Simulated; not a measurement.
# The cost of calculations on C3H9InO3

C3H9InO3 (SMILES C[O][In]([O]C)[O]C) has 16 atoms, and is taken here as neutral and with spin multiplicity 1. A run at the CCSD(T)/def2-TZVPP level (362 basis functions) finished in 19 s, on one NVIDIA H100 GPU and 2 threads of an AMD EPYC 7R13 (Zen 3). Every run below took under a minute.

Neighbour distances: In–O 1.97 Å, C–O 1.41 Å, C–H 1.09 to 1.10 Å. Single points, computed with an electronic-structure code. Settings: core potential. Hardware for each run: one NVIDIA H100 GPU and 2 threads of an AMD EPYC 7R13 (Zen 3).

| Method | Basis | Energy (hartree) | Correlation energy (hartree) | HOMO–LUMO gap (eV) | Wall time | Notes |
| --- | --- | --- | --- | --- | --- | --- |
| LDA | def2-TZVPP (362 functions) | −532.61973 | – | 3.19 | 2.7 s |  |
| revPBE-D4 | def2-TZVPP (362 functions) | −535.65308 | – | 3.42 | 2.8 s |  |
| B97M-V | def2-TZVPP (362 functions) | −535.61393 | – | 3.83 | 3.3 s |  |
| r²SCAN | def2-TZVPP (362 functions) | −535.56712 | – | – | 3.5 s | also forces |
| HSE06-D4 | def2-TZVPP (362 functions) | −535.27862 | – | 5.05 | 2.3 s |  |
| PBE0-D4 | def2-TZVPP (362 functions) | −535.29779 | – | 5.83 | 2.3 s |  |
| ωB97X-V | def2-TZVPP (362 functions) | −535.55056 | – | 10.40 | 3.5 s |  |
| B2PLYP | def2-TZVPP (362 functions) | −535.21178 | – | – | 3.2 s | 10 frozen orbitals |
| MP2 | def2-QZVPP (694 functions) | −534.60312 | −1.80700 | – | 4.8 s | 10 frozen orbitals |
| RPA@PBE | def2-TZVPP (362 functions) | −535.05446 | −2.38318 | – | 5.5 s | 10 frozen orbitals |
| CCSD(T) | def2-TZVPP (362 functions) | −534.39140 | −1.61438 | – | 19 s | 10 frozen orbitals |

No ratio to LDA/def2-TZVPP is drawn for the higher levels, because of different settings or a GPU on a shared host.

The CCSD(T)/def2-TZVPP run was launched with `dft run in.yaml --threads 2 --pin off --events-out ev --progress --plain --max-ram 20480MiB --backend cuda --devices 0, --max-vram 18GiB`.

Each time is the wall time of a single run on a host shared with other jobs, which makes it rough. Other jobs may have used the GPU too. The program was a development build of December 2026, and later builds may differ in speed. Unless noted, its times include a search for a lower state from other starts. The results hold for the settings shown, and need not be converged.
